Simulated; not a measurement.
# How long does r²SCAN take for C3H3CaLi?

C3H3CaLi has 8 atoms, and is taken here as neutral and with spin multiplicity 1. A run at the r²SCAN-D4/def2-SVP level (90 basis functions) finished in 1.2 s, on 2 threads of an Intel Xeon Platinum 8488C (Sapphire Rapids). Every run below took under ten seconds.

Neighbour distances: Ca–C 2.26 to 3.03 Å, Li–Ca 2.73 Å, C–C 1.32 to 1.57 Å, C–H 1.07 to 1.12 Å. Single points, run with an electronic-structure code. Hardware for each run: 2 threads of an Intel Xeon Platinum 8488C (Sapphire Rapids).
- r²SCAN-D4 (def2-SVP, 90 functions; no search from other starts): 1.2 s; energy −800.79598 hartree
- HF (STO-3G, 36 functions): 0.16 s; energy −791.08195 hartree

No ratio is drawn from the two times, since the runs differ in settings.

The r²SCAN-D4/def2-SVP run was launched with `dft run input.yaml --threads 2 --pin off --max-ram 4350MiB --events-out events.jsonl --progress --plain --runs-dir runs`.

Times are wall-clock times, each measured once on a host shared with other jobs, which makes it rough. The times of the program are those of a development build of December 2026. Unless noted, its times include a search for a lower state from other starts. Results belong to these settings; their convergence is not shown here.
